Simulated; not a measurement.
# C2H10AsIn at 3 levels of theory: results, times and hardware

C2H10AsIn (SMILES C[AsH2+][InH2-][CH3]) has 14 atoms, and is taken here as neutral and with spin multiplicity 1. A run at the CCSD(T)/def2-SVP level (136 basis functions) finished in 53 s, on 2 threads of an Arm Neoverse V1.

Neighbour distances include: In–As 2.88 Å, In–C 2.18 Å, C–As 1.95 Å, In–H 1.74 to 1.75 Å. Single points, run with an electronic-structure code. Settings: core potential. Each run used 2 threads of an Arm Neoverse V1.

| Method | Basis | Energy (hartree) | Correlation energy (hartree) | Wall time | Notes |
| --- | --- | --- | --- | --- | --- |
| MP2 | def2-TZVPP (300 functions) | −2505.91881 | −0.95800 | 14 s | 15 frozen orbitals |
| CCSD(T) | def2-SVP (136 functions) | −2505.31174 | −0.72866 | 53 s | 15 frozen orbitals |

No ratio is drawn from the two times, since the runs differ in settings.

Another geometry was used too. Neighbour distances include: In–As 2.93 Å, In–C 2.21 Å, C–As 1.96 Å, In–H 1.72 to 1.74 Å. Single point, run with an electronic-structure code. Settings: def2-SVP (136 functions); no search from other starts; core potential. r²SCAN-D4 took 4.5 s on 2 threads of an Arm Neoverse V1. Result: energy −2507.86299 hartree, HOMO–LUMO gap 5.02 eV.

The CCSD(T)/def2-SVP run was launched with `dft run input.yaml --threads 2 --pin off --max-ram 6090MiB --events-out events.jsonl --progress --plain --runs-dir runs`.

Each time is the wall time of a single run on a shared host, where other jobs can slow it. The program was a development build of December 2026, and later builds may differ in speed. Unless noted, its times include a search for a lower state from other starts. The results hold for the settings shown, and need not be converged.
